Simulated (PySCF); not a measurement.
# C5H9FO3 at 2 levels of theory: results, times and hardware

C5H9FO3 (SMILES COC1COC(CF)O1) has 18 atoms, and is taken here as neutral and with spin multiplicity 1. An NMR calculation at the PBE0/pcSseg-1 level (198 basis functions) needed 30 s in PySCF, on 1 thread of an AMD EPYC 7B13 (Zen 3).

Neighbour distances: C–F 1.37 Å, C–O 1.39 to 1.42 Å, C–C 1.54 Å, C–H 1.09 to 1.10 Å. NMR calculations, computed with PySCF 2.14.0 (with in-house routines). Settings: pcSseg-1 (198 functions); density fitting. Each run used 1 thread of an AMD EPYC 7B13 (Zen 3).

| Method | Mean C shielding (ppm) | Mean H shielding (ppm) | HOMO–LUMO gap (eV) | Wall time | Notes |
| --- | --- | --- | --- | --- | --- |
| HCTH407 | 94.4 | 27.15 | 6.61 | 43 s |  |
| PBE0 | 98.6 | 27.28 | 9.12 | 30 s | also field gradients |

No ratio is drawn from the two times, since the runs differ in settings.

Each time is the wall time of a single run on a host shared with other jobs, which makes it rough. Results belong to these settings; their convergence is not shown here.
